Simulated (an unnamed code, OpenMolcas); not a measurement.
# C2H2AlCl at 6 levels of theory: results, times and hardware

C2H2AlCl (SMILES C#[C][AlH][Cl]) has 6 atoms, and is taken here as neutral and with spin multiplicity 1. A run at the CCSD/def2-SVP level (74 basis functions) took 16 s in OpenMolcas, on 1 thread of an Arm Neoverse V2.

Neighbour distances include: Al–Cl 2.02 Å, Al–C 1.94 Å, C–C 1.21 Å, Al–H 1.53 Å. Single points, computed with OpenMolcas 26.06. Each one ran with 1 thread of an Arm Neoverse V2.
- HF (def2-SVP, 74 functions; also forces): 4.5 s; energy −778.05865 hartree, HOMO–LUMO gap 12.38 eV, dipole 1.29 D
- B3LYP (6-31G*, 72 functions; Cartesian functions; also forces): 17 s; energy −780.04803 hartree, HOMO–LUMO gap 6.04 eV, dipole 1.47 D
- PBE0 (def2-SVP, 74 functions; also forces): 16 s; energy −779.40153 hartree, HOMO–LUMO gap 6.69 eV, dipole 1.13 D
- MP2 (pcseg-2, 156 functions; 12 frozen orbitals; RICD fitting): 13 s; energy −778.92046 hartree, correlation energy −0.53897 hartree
- CCSD (def2-SVP, 74 functions; 12 frozen orbitals): 16 s; energy −778.52626 hartree, correlation energy −0.46761 hartree

On like hardware and at like settings, PBE0/def2-SVP took about 3.5 times as long as HF/def2-SVP. No ratio to HF/def2-SVP is drawn for B3LYP/6-31G*, MP2/pcseg-2 or CCSD/def2-SVP, since the runs differ in settings.

Neighbour distances at the start include: Al–Cl 2.15 Å, Al–C 1.93 Å, C–C 1.18 Å, Al–H 1.63 Å. Geometry optimisation, run with the unnamed code. Settings: def2-SVP (74 functions); no search from other starts. PBE0-D4 result: energy −779.40950 hartree, dipole 1.74 D.

A busy host probably lengthened the run of PBE0-D4.

The CCSD/def2-SVP run was launched with `pymolcas job.input > job.log`.

Each time is the wall time of a single run on a host shared with other jobs, which makes it rough. Results belong to these settings; their convergence is not shown here.
